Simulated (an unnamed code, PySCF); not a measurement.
# CH3F5OW: results and run times by method

CH3F5OW has 11 atoms, and is taken here as neutral and with spin multiplicity 1. A run at the ωB97M-V/def2-TZVPP level (315 basis functions) finished in 2.3 min in PySCF, on 2 threads of an Intel Xeon Platinum 8488C (Sapphire Rapids).

Neighbour distances at the start include: W–F 1.84 to 1.87 Å, W–O 1.79 Å, W–C 2.83 Å, C–O 1.41 Å. Geometry optimisation, computed with the unnamed code. Settings: def2-SVP (145 functions); no search from other starts; core potential; r²SCAN-D4. Result: energy −681.02995 hartree, HOMO–LUMO gap 4.50 eV, dipole 4.82 D.

Neighbour distances include: W–F 1.84 to 1.87 Å, W–O 1.79 Å, W–C 2.83 Å, C–O 1.41 Å. Single point, computed with PySCF 2.14.0. Settings: def2-TZVPP (315 functions); density fitting; core potential. ωB97M-V took 2.3 min on 2 threads of an Intel Xeon Platinum 8488C (Sapphire Rapids). Result: energy −681.75099 hartree, HOMO–LUMO gap 11.26 eV, dipole 4.03 D.

The ωB97M-V/def2-TZVPP run was launched with `python input.py`.

Times are wall-clock times, each measured once on a host shared with other jobs, which makes it rough. The unnamed code was a development build of December 2026. Results belong to these settings; their convergence is not shown here.
